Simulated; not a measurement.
# How long does r²SCAN take for GeN2H5Cl?

GeN2H5Cl (SMILES N.[H][N]=[GeH][Cl]) has 9 atoms, and is taken here as neutral and with spin multiplicity 1. A run at the r²SCAN-D4/def2-SVP level (103 basis functions) took 2.0 s, on 2 threads of an Arm Neoverse V1. Every run below took under ten seconds.

Neighbour distances: Ge–Cl 2.10 Å, Ge–N 1.69 Å, Ge–H 1.54 Å, N–H 1.01 Å. No bond of normal length joins GeNH2Cl and NH3, which come within 2.47 Å. Single points, computed with an electronic-structure code. Each one ran with 2 threads of an Arm Neoverse V1.
- r²SCAN-D4 (def2-SVP, 103 functions; no search from other starts): 2.0 s; energy −2649.13155 hartree
- HF (STO-3G, 42 functions): 0.24 s; energy −2616.68107 hartree

No cost ratio is given, since the runs differ in settings.

The r²SCAN-D4/def2-SVP run was launched with `dft run input.yaml --threads 2 --pin off --max-ram 4350MiB --events-out events.jsonl --progress --plain --runs-dir runs`.

Each time is the wall time of a single run on a host shared with other jobs, which makes it rough. The times of the program are those of a development build of December 2026. Unless noted, its times include a search for a lower state from other starts. The results hold for the settings shown, and need not be converged.
